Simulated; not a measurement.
# C4H4FNO at 3 levels of theory: results, times and hardware

C4H4FNO (SMILES Oc1cc[nH]c1F) has 11 atoms, and is taken here as neutral and with spin multiplicity 1. A run at the CCSD(T)/def2-SVP level (118 basis functions) took 39 s, on 2 threads of an Intel Xeon at 2.5 GHz (Skylake/Cascade Lake). Every run below took under a minute.

Neighbour distances include: C–F 1.32 Å, C–O 1.35 Å, C–N 1.36 to 1.37 Å, C–C 1.38 to 1.43 Å. Single points, computed with an electronic-structure code. Hardware for each run: 2 threads of an Intel Xeon at 2.5 GHz (Skylake/Cascade Lake).
- MP2 (def2-TZVPP, 273 functions; 7 frozen orbitals): 21 s; energy −383.97610 hartree, correlation energy −1.31531 hartree
- CCSD(T) (def2-SVP, 118 functions; 7 frozen orbitals): 39 s; energy −383.32552 hartree, correlation energy −1.11439 hartree

No cost ratio is given, since the runs differ in settings.

Another geometry was used too. Neighbour distances include: C–F 1.34 Å, C–O 1.36 Å, C–N 1.36 Å, C–C 1.37 to 1.42 Å. Single point, computed with an electronic-structure code. Settings: def2-SVP (118 functions); no search from other starts. r²SCAN-D4 took 3.9 s on 2 threads of an Intel Xeon at 2.5 GHz (Skylake/Cascade Lake). Result: energy −384.13036 hartree, HOMO–LUMO gap 5.10 eV.

The CCSD(T)/def2-SVP run was launched with `dft run input.yaml --threads 2 --pin off --max-ram 5220MiB --events-out events.jsonl --progress --plain --runs-dir runs`.

Times are wall-clock times, each measured once on a host shared with other jobs, which makes it rough. The times of the program are those of a development build of December 2026. Unless noted, its times include a search for a lower state from other starts. The results hold for the settings shown, and need not be converged.
